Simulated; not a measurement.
# What PBE0 and HSE06 cost for C2H8AlB

C2H8AlB has 12 atoms, and is taken here with a charge of +1 and with spin multiplicity 2. A run at the HSE06-D3(BJ)-ATM/cc-pVDZ level (100 basis functions) finished in 3.4 s, on 2 threads of an Arm Neoverse V1.

Neighbour distances: Al–B 2.14 Å, B–C 1.57 Å, Al–H 1.60 Å, C–H 1.09 to 1.10 Å. Single points with forces, computed with an electronic-structure code. Each one ran with 2 threads of an Arm Neoverse V1.

| Method | Basis | Energy (hartree) | Wall time | Notes |
| --- | --- | --- | --- | --- |
| HSE06-D3(BJ)-ATM | cc-pVDZ (100 functions) | −347.68814 | 3.4 s | unrestricted; density fitting |
| PBE0 | STO-3G (32 functions) | −343.60005 | 1.4 s | restricted open-shell |

No cost ratio is given, since the runs differ in settings.

The HSE06-D3(BJ)-ATM/cc-pVDZ run was launched with `dft run in.yaml --threads 2 --pin off --events-out ev --progress --plain --max-ram 4352MiB`.

Times are wall-clock times, each measured once on a shared host, where other jobs can slow it. The program was a development build of December 2026, and later builds may differ in speed. Unless noted, its times include a search for a lower state from other starts. The results hold for the settings shown, and need not be converged.
